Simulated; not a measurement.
# Timings for CHFMgSi: HF and r²SCAN

CHFMgSi (SMILES C#[Si][Mg][F]) has 5 atoms, and is taken here as neutral and with spin multiplicity 1. A run at the r²SCAN-D4/def2-SVP level (69 basis functions) took 1.9 s, on 1 thread of an Arm Neoverse V1. Every run below took under ten seconds.

Neighbour distances: Mg–Si 2.49 Å, Mg–F 1.74 Å, Si–C 1.71 Å, C–H 1.08 Å. Single points, run with an electronic-structure code. Hardware for each run: 1 thread of an Arm Neoverse V1.
- r²SCAN-D4 (def2-SVP, 69 functions; no search from other starts): 1.9 s; energy −627.65825 hartree
- HF (STO-3G, 29 functions): 0.16 s; energy −618.52164 hartree

No cost ratio is given, since the runs differ in settings.

The r²SCAN-D4/def2-SVP run was launched with `dft run input.yaml --threads 1 --pin off --max-ram 2610MiB --events-out events.jsonl --progress --plain --runs-dir runs`.

Each time is the wall time of a single run on a host shared with other jobs, which makes it rough. The times of the program are those of a development build of December 2026. Unless noted, its times include a search for a lower state from other starts. Results belong to these settings; their convergence is not shown here.
